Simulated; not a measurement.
How long does MP2 take for CHF3OSi?

CHF3OSi (SMILES O=C(F)[SiH](F)F) has 7 atoms, and is taken here as neutral and with spin multiplicity 1. A run at the MP2/def2-TZVPP level (211 basis functions) needed 17 s, on 1 thread of an AMD EPYC (Zen 3). Every run below took under a minute.

Neighbour distances include: Si–F 1.61 Å, Si–C 1.91 Å, C–F 1.34 Å, C–O 1.18 Å. Single points, computed with an electronic-structure code. Each one ran with 1 thread of an AMD EPYC (Zen 3).

Method   Basis                       Energy (hartree)  Correlation energy (hartree)  HOMO–LUMO gap (eV)  Dipole (D)  Wall time  Notes
PBE0     def2-TZVPD (249 functions)  −702.75141        –                             7.15                1.58        33 s       also forces
MP2      def2-TZVPP (211 functions)  −702.13477        −1.23762                      –                   –           17 s       10 frozen orbitals
CCSD(T)  def2-SVP (93 functions)     −701.24637        −0.98692                      –                   –           29 s       10 frozen orbitals

No ratio to PBE0/def2-TZVPD is drawn for MP2/def2-TZVPP or CCSD(T)/def2-SVP, since the runs differ in settings.

Another geometry was used too. Neighbour distances include: Si–F 1.59 Å, Si–C 1.92 Å, C–F 1.37 Å, C–O 1.18 Å. Single point, computed with an electronic-structure code. Settings: def2-SVP (93 functions); no search from other starts. r²SCAN-D4 took 4.8 s on 1 thread of an AMD EPYC (Zen 3). Result: energy −702.44784 hartree, HOMO–LUMO gap 4.98 eV.

The MP2/def2-TZVPP run was launched with:
    dft run input.yaml --threads 1 --pin off --max-ram 2610MiB --events-out events.jsonl --progress --plain --runs-dir runs

Times are wall-clock times, each measured once on a host shared with other jobs, which makes it rough. The program was a development build of December 2026, and later builds may differ in speed. Unless noted, its times include a search for a lower state from other starts. Results belong to these settings; their convergence is not shown here.
